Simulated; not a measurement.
The cost of calculations on C2H10B3N3

C2H10B3N3 (SMILES CB1NBNB(C)N1) has 18 atoms, and is taken here as neutral and with spin multiplicity 1. A run at the CCSD(T)/def2-SVP level (162 basis functions) finished in 61 s, on 4 threads of an Arm Neoverse V1. Every run below took under five minutes.

Neighbour distances include: B–N 1.43 to 1.44 Å, B–C 1.58 Å, N–H 1.01 Å, C–H 1.10 to 1.11 Å. Single points, computed with an electronic-structure code. Each one ran with 4 threads of an Arm Neoverse V1.

Method   Basis                       Energy (hartree)  Correlation energy (hartree)  Wall time  Notes
MP2      def2-TZVPP (388 functions)  −320.63230        −1.25553                      11 s       8 frozen orbitals
CCSD(T)  def2-SVP (162 functions)    −320.15551        −1.12960                      61 s       8 frozen orbitals

No cost ratio is given, since the runs differ in settings.

Another geometry was used too. Neighbour distances include: B–N 1.42 Å, B–C 1.59 Å, N–H 1.01 Å, C–H 1.09 Å. Single point, computed with an electronic-structure code. Settings: def2-SVP (162 functions); no search from other starts. r²SCAN-D4 took 2.4 s on 4 threads of an Arm Neoverse V1. Result: energy −320.89763 hartree.

The CCSD(T)/def2-SVP run was launched with:
    dft run input.yaml --threads 4 --pin off --max-ram 7830MiB --events-out events.jsonl --progress --plain --runs-dir runs

Each time is the wall time of a single run on a host shared with other jobs, which makes it rough. The times of the program are those of a development build of December 2026. Unless noted, its times include a search for a lower state from other starts. The results hold for the settings shown, and need not be converged.
